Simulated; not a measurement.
# How long does r²SCAN take for C3H3FLiNa?

C3H3FLiNa has 9 atoms, and is taken here as neutral and with spin multiplicity 1. A run at the r²SCAN-D4/def2-SVP level (95 basis functions) finished in 1.8 s, on 2 threads of an Arm Neoverse V2. Every run below took under ten seconds.

Neighbour distances include: Na–F 1.86 Å, Na–C 2.39 to 2.87 Å, Na–Li 2.68 Å, C–C 1.21 to 1.41 Å. Single points, run with an electronic-structure code. Each one ran with 2 threads of an Arm Neoverse V2.

| Method | Basis | Energy (hartree) | Wall time | Notes |
| --- | --- | --- | --- | --- |
| r²SCAN-D4 | def2-SVP (95 functions) | −385.43698 | 1.8 s | no search from other starts |
| HF | STO-3G (37 functions) | −379.20029 | 0.14 s |  |

No ratio is drawn from the two times, since the runs differ in settings.

The r²SCAN-D4/def2-SVP run was launched with `dft run input.yaml --threads 2 --pin off --max-ram 4350MiB --events-out events.jsonl --progress --plain --runs-dir runs`.

Each time is the wall time of a single run on a host shared with other jobs, which makes it rough. The program was a development build of December 2026, and later builds may differ in speed. Unless noted, its times include a search for a lower state from other starts. The results hold for the settings shown, and need not be converged.
